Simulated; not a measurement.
Timings for AsN: PBE0 and B2GP-PLYP

AsN has 2 atoms, and is taken here with a charge of −1 and with spin multiplicity 2. A run at the B2GP-PLYP/def2-TZVPD level (91 basis functions) took 4.5 s, on 2 threads of an AMD EPYC 7R13 (Zen 3).

Neighbour distances at the start: As–N 1.77 Å. Geometry optimisation, run with an electronic-structure code. Settings: def2-TZVPD (91 functions); unrestricted. PBE0 took 26 s on 1 thread of an Arm Neoverse V1. Result: energy −2290.26639 hartree.

Another geometry was used too. Neighbour distances: As–N 1.60 Å. Single point, computed with an electronic-structure code. Settings: def2-TZVPD (91 functions); unrestricted. B2GP-PLYP (10 frozen orbitals) took 4.5 s on 2 threads of an AMD EPYC 7R13 (Zen 3). Result: energy −2290.04172 hartree.

The B2GP-PLYP run was launched with:
    dft run in.yaml --threads 2 --pin off --events-out ev --progress --plain --max-ram 32768MiB --backend cpu

Times are wall-clock times, each measured once on a shared host, where other jobs can slow it. The times of the program are those of a development build of December 2026. Unless noted, its times include a search for a lower state from other starts. Results belong to these settings; their convergence is not shown here.
